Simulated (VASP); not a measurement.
BePbS2: results and run times by method

The system is a crystal of composition BePbS2. A run at the r²SCAN level (4 atoms, 10×10×6 k mesh) finished in 5.3 min in VASP, with 1 MPI rank on an AMD EPYC 9R45 (Zen 5). Every run below took under ten minutes.

Cell: 4 atoms, space group P-4m2, edges of 3.727, 3.727 and 6.354 Å, angles of 90°, 22.06 Å³ per atom. Single point with forces, stress and fields on a grid, run with VASP 6.6.1. Settings: plane waves to 520 eV with PAW (Be, Pb_d, S); a 10×10×6 k mesh; no spin polarisation. r²SCAN took 5.3 min with 1 MPI rank on an AMD EPYC 9R45 (Zen 5). Result: gap 0.30 eV, pressure 1.7 GPa, largest force 0.030 eV/Å.

The time of r²SCAN includes a first step with PBE, which took 65 s.

Another cell: 4 atoms, space group P-4m2, edges of 3.740, 3.740 and 5.289 Å, angles of 90°, 18.49 Å³ per atom. Single point with forces and stress, run with VASP 6.6.1. Settings: plane waves to 520 eV with PAW (Be, Pb_d, S); a 6×6×4 k mesh; no spin polarisation. PBEsol took 24 s with 1 MPI rank on an AMD EPYC 9R45 (Zen 5). Result: no gap, pressure 34.0 GPa, largest force 7.462 eV/Å.

The forces show that the atoms are well away from equilibrium.

Each step of the r²SCAN run was launched with:
    mpirun -np 1 vasp_std > vasp.out

Each time is the wall time of a single run on a host shared with other jobs, which makes it rough. Gaps are read on the k mesh, which can miss the band edges. Results belong to these settings; their convergence is not shown here.
